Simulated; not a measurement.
# C5B at 3 levels of theory: results, times and hardware

C5B has 6 atoms, and is taken here with a charge of +1 and with spin multiplicity 1. A run at the CCSD(T)/def2-TZVPP level (186 basis functions) finished in 19 s, on 4 threads of an Intel Xeon Platinum 8488C (Sapphire Rapids), building on an earlier run. Every run below took under a minute.

Neighbour distances: C–C 1.30 to 1.39 Å, B–C 1.49 to 1.83 Å. Single points, run with an electronic-structure code. Settings: no search from other starts. Each run used 4 threads of an Intel Xeon Platinum 8488C (Sapphire Rapids).

| Method | Basis | Energy (hartree) | Correlation energy (hartree) | HOMO–LUMO gap (eV) | Wall time | Notes |
| --- | --- | --- | --- | --- | --- | --- |
| PBE-D4 | def2-TZVP (186 functions) | −214.45920 | – | – | 0.85 s | started from an earlier run |
| PBE0-D4 | def2-TZVP (186 functions) | −214.45222 | – | 2.21 | 1.1 s |  |
| CCSD(T) | def2-TZVPP (186 functions) | −214.23117 | −0.84153 | – | 19 s | 6 frozen orbitals; started from an earlier run |

No ratio to PBE-D4/def2-TZVP is drawn for PBE0-D4/def2-TZVP or CCSD(T)/def2-TZVPP, since the runs differ in settings.

The CCSD(T)/def2-TZVPP run was launched with `dft run in.yaml --threads 4 --pin off --events-out ev --progress --plain --max-ram 4787MiB`.

Each time is the wall time of a single run on a shared host, where other jobs can slow it. The program was a development build of December 2026, and later builds may differ in speed. The results hold for the settings shown, and need not be converged.
